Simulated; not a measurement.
# The cost of calculations on CH7ClOSi

CH7ClOSi has 11 atoms, and is taken here as neutral and with spin multiplicity 1. A run at the CCSD(T)/def2-TZVPP level (244 basis functions) needed 1.7 min, on 4 threads of an Arm Neoverse V2.

Neighbour distances include: Si–O 1.66 Å, C–O 1.42 Å, Cl–H 1.31 Å, Si–H 1.48 to 1.49 Å. No bond of normal length joins CH6OSi and HCl, which come within 1.76 Å. Single points, run with an electronic-structure code. Hardware for each run: 4 threads of an Arm Neoverse V2.

| Method | Basis | Energy (hartree) | Correlation energy (hartree) | HOMO–LUMO gap (eV) | Wall time | Notes |
| --- | --- | --- | --- | --- | --- | --- |
| LDA | def2-TZVPP (244 functions) | −863.72081 | – | – | 1.1 s |  |
| PBE-D4 | def2-TZVPP (244 functions) | −866.85199 | – | – | 1.6 s |  |
| B97M-V | def2-TZVPP (244 functions) | −867.11570 | – | – | 8.0 s |  |
| r²SCAN-D4 | def2-TZVPP (244 functions) | −867.21162 | – | – | 3.8 s |  |
| HF | STO-3G (35 functions) | −855.50132 | – | – | 0.10 s |  |
| B3LYP-D4 | def2-TZVPP (244 functions) | −867.39328 | – | – | 2.8 s |  |
| PBE0-D4 | def2-TZVPP (244 functions) | −866.92890 | – | 8.39 | 3.6 s |  |
| ωB97M-V | def2-TZVPP (244 functions) | −867.22737 | – | – | 7.0 s |  |
| B2PLYP | def2-TZVPP (244 functions) | −866.99339 | – | – | 4.3 s | 12 frozen orbitals |
| MP2 | def2-QZVPP (464 functions) | −866.18841 | −0.81520 | – | 17 s | 12 frozen orbitals |
| RPA@PBE | def2-TZVPP (244 functions) | −866.57743 | −1.28494 | – | 4.3 s | 12 frozen orbitals |
| CCSD(T) | def2-TZVPP (244 functions) | −866.18344 | −0.83842 | – | 1.7 min | 12 frozen orbitals |

At the same numerical settings on the same kind of machine, B2PLYP/def2-TZVPP took about 2.6 times as long as PBE-D4/def2-TZVPP, RPA@PBE/def2-TZVPP about 2.6 times and CCSD(T)/def2-TZVPP about 62 times. No ratio to PBE-D4/def2-TZVPP is drawn for MP2/def2-QZVPP, since the runs differ in settings.

The CCSD(T)/def2-TZVPP run was launched with `dft run in.yaml --threads 4 --pin off --events-out ev --progress --plain --max-ram 9574MiB`.

Times are wall-clock times, each measured once on a host shared with other jobs, which makes it rough. The program was a development build of December 2026, and later builds may differ in speed. Unless noted, its times include a search for a lower state from other starts. The results hold for the settings shown, and need not be converged.
